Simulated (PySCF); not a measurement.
# C9H5N at 2 levels of theory: results, times and hardware

C9H5N (SMILES C#Cc1ccc(C#N)cc1) has 15 atoms, and is taken here as neutral and with spin multiplicity 1. A TDDFT calculation at the B3LYP/def2-SVPD level (240 basis functions) needed 1.7 min in PySCF, on 1 thread of an Intel Xeon at 2.5 GHz. Every run below took under five minutes.

Neighbour distances: C–N 1.16 Å, C–C 1.21 to 1.43 Å, C–H 1.07 to 1.09 Å. TDDFT calculation with polarisability, run with PySCF 2.14.0 (with in-house routines). Settings: def2-SVPD (240 functions); density fitting; continuum solvent, chloroform. B3LYP (6 singlets) took 1.7 min on 1 thread of an Intel Xeon at 2.5 GHz. Result: lowest singlet excitation 4.55 eV, HOMO–LUMO gap 4.86 eV.

The geometry is the same as above. NMR calculation, run with PySCF 2.14.0 (with in-house routines). Settings: pcSseg-1 (195 functions); density fitting; continuum solvent, water. PBE0 took 85 s on 1 thread of an Intel Xeon at 2.5 GHz. Result: mean C shielding 60.3 ppm, mean H shielding 24.01 ppm, HOMO–LUMO gap 5.25 eV.

Each time is the wall time of a single run on a shared host, where other jobs can slow it. Results belong to these settings; their convergence is not shown here.
